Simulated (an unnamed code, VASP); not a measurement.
# The cost of calculations on RbBaBr3

The system is a crystal of composition RbBaBr3.

Cell: 5 atoms, space group Pm-3m, edges of 6.268 Å, angles of 90°, 49.26 Å³ per atom. Single points with forces, stress and bands on a path, run with the unnamed code. Settings: a 4×4×4 k mesh; no spin polarisation. Each run used 2 threads of an Arm Neoverse V2.
- PBE (plane waves to 420 eV with PAW): 2.5 s; gap 3.76 eV, pressure 0.2 GPa
- r²SCAN (plane waves to 500 eV with PAW): 6.0 s; gap 4.43 eV, pressure 0.0 GPa

No cost ratio is given, since the runs differ in settings.

Another cell: 5 atoms, edges of 6.268, 6.268 and 6.300 Å, angles of 90°, 49.51 Å³ per atom. Single point with forces and stress, run with VASP 6.6.1. Settings: plane waves to 400 eV with PAW (Ba_sv, Br, Rb_sv); a 2×2×2 k mesh; no spin polarisation. HSE06 result: gap 4.84 eV, pressure 0.4 GPa.

HSE06 includes a first step with PBE.

Each step of the HSE06 run was launched with `mpirun -np 1 vasp_std > vasp.out`.

Times are wall-clock times, each measured once on a shared host, where other jobs can slow it. The unnamed code was a development build of December 2026, and later builds may differ in speed. Gaps are read on the k mesh, which can miss the band edges. The results hold for the settings shown, and need not be converged.
